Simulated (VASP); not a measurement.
# How long does HSE06 take for Sc5Ge4?

The system is a crystal of composition Sc5Ge4. A run at the HSE06 level (9 atoms, 3×3×3 k mesh) needed 31 min in VASP, with 4 MPI ranks on an AMD EPYC 9R14 (Zen 4).

Cell: 9 atoms, space group I4/m, edges of 3.503, 7.289 and 7.289 Å, angles of 93.3°, 103.9° and 76.1°, 19.48 Å³ per atom. Single points with forces and stress, run with VASP 6.6.1. Settings: no spin polarisation.
- PBE (plane waves to 520 eV with PAW (Ge_d, Sc_sv); 7×7×7 mesh): 23 min with 1 MPI rank on an Intel Xeon Platinum 8259CL (Cascade Lake); no gap, pressure 15.2 GPa, largest force 0.698 eV/Å
- HSE06 (plane waves to 410 eV with PAW (Ge_d, Sc_sv); 3×3×3 mesh; PRECFOCK = Fast): 31 min with 4 MPI ranks on an AMD EPYC 9R14 (Zen 4); no gap, pressure 16.8 GPa, largest force 0.798 eV/Å

No ratio is drawn from the two times, since the runs differ in hardware and settings. The forces show that the atoms are well away from equilibrium. The time of HSE06 includes a first step with PBE, which took 21 s.

Each step of the HSE06 run was launched with `mpirun -np 4 vasp_std > vasp.out`.

Times are wall-clock times, each measured once on a host shared with other jobs, which makes it rough. The 3×3×3 mesh is coarse, and a denser one would cost more. The results hold for the settings shown, and need not be converged.
